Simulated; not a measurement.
CuSe2: results and run times by method

The system is a crystal of composition CuSe2. A relaxation of cell and atoms at the r²SCAN level (12 atoms, 6×6×6 k mesh) took 77 s, on 4 threads of an Arm Neoverse V1. Every run below took under five minutes.

Starting cell: 12 atoms, space group Pa-3, edges of 6.134 Å, angles of 90°, 19.24 Å³ per atom. Relaxations of cell and atoms, run with an electronic-structure code. Settings: a 6×6×6 k mesh; no spin polarisation.

Method  Basis        Relaxed volume (Å³/atom)  Gap (eV)  Wall time  Hardware                    Notes
PBE     PAW, 420 eV  19.58                     none      4.0 min    1 thread, Arm Neoverse V1
r²SCAN  PAW, 500 eV  19.21                     none      77 s       4 threads, Arm Neoverse V1  also fields on a grid

No ratio is drawn from the two times, since the runs differ in hardware and settings.

The r²SCAN run was launched with:
    dft run input.yaml --threads 4 --pin off --max-ram 8192MiB --backend cpu --events-out ev --progress --plain --runs-dir out

Each time is the wall time of a single run on a host shared with other jobs, which makes it rough. The times of the program are those of a development build of December 2026. The results hold for the settings shown, and need not be converged.
